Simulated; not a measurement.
# The cost of calculations on LiPS2

LiPS2 has 4 atoms, and is taken here as neutral and with spin multiplicity 1. A run at the CCSD(T)/def2-TZVPP level (145 basis functions) needed 23 s, on 1 thread of an Arm Neoverse V1. Every run below took under a minute.

Neighbour distances: P–S 2.03 Å, Li–S 2.31 Å, Li–P 2.74 Å. Single points, computed with an electronic-structure code. Each run used 1 thread of an Arm Neoverse V1.
- PBE0 (def2-TZVPD, 152 functions; also forces): 6.3 s; energy −1144.98219 hartree, HOMO–LUMO gap 3.94 eV, dipole 4.07 D
- CCSD(T) (def2-TZVPP, 145 functions; 15 frozen orbitals): 23 s; energy −1143.98154 hartree, correlation energy −0.59443 hartree

No ratio is drawn from the two times, since the runs differ in settings.

Another geometry was used too. Neighbour distances: P–S 1.98 Å, Li–S 2.33 Å, Li–P 2.81 Å. Single point, run with an electronic-structure code. Settings: def2-SVP (63 functions); no search from other starts. r²SCAN-D4 took 1.9 s on 1 thread of an Arm Neoverse V1. Result: energy −1144.92566 hartree.

The CCSD(T)/def2-TZVPP run was launched with `dft run input.yaml --threads 1 --pin off --max-ram 2610MiB --events-out events.jsonl --progress --plain --runs-dir runs`.

Times are wall-clock times, each measured once on a host shared with other jobs, which makes it rough. The program was a development build of December 2026, and later builds may differ in speed. Unless noted, its times include a search for a lower state from other starts. Results belong to these settings; their convergence is not shown here.
